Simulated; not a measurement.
# CH3AlSi at 2 levels of theory: results, times and hardware

CH3AlSi (SMILES [CH2]1[AlH][Si]1) has 6 atoms, and is taken here as neutral and with spin multiplicity 3, which need not be its ground state. A run at the r²SCAN-D4/def2-SVP level (65 basis functions) finished in 4.8 s, on 2 threads of an AMD EPYC (Zen 3). Every run below took under ten seconds.

Neighbour distances include: Al–Si 2.36 Å, Si–C 2.03 Å, Al–C 2.01 Å, Al–H 1.62 Å. Single points, run with an electronic-structure code. Settings: unrestricted. Hardware for each run: 2 threads of an AMD EPYC (Zen 3).
- r²SCAN-D4 (def2-SVP, 65 functions; no search from other starts): 4.8 s; energy −571.44383 hartree
- HF (STO-3G, 26 functions): 1.1 s; energy −563.59047 hartree

No cost ratio is given, since the runs differ in settings.

The r²SCAN-D4/def2-SVP run was launched with `dft run input.yaml --threads 2 --pin off --max-ram 4350MiB --events-out events.jsonl --progress --plain --runs-dir runs`.

Times are wall-clock times, each measured once on a host shared with other jobs, which makes it rough. The program was a development build of December 2026, and later builds may differ in speed. Unless noted, its times include a search for a lower state from other starts. The results hold for the settings shown, and need not be converged.
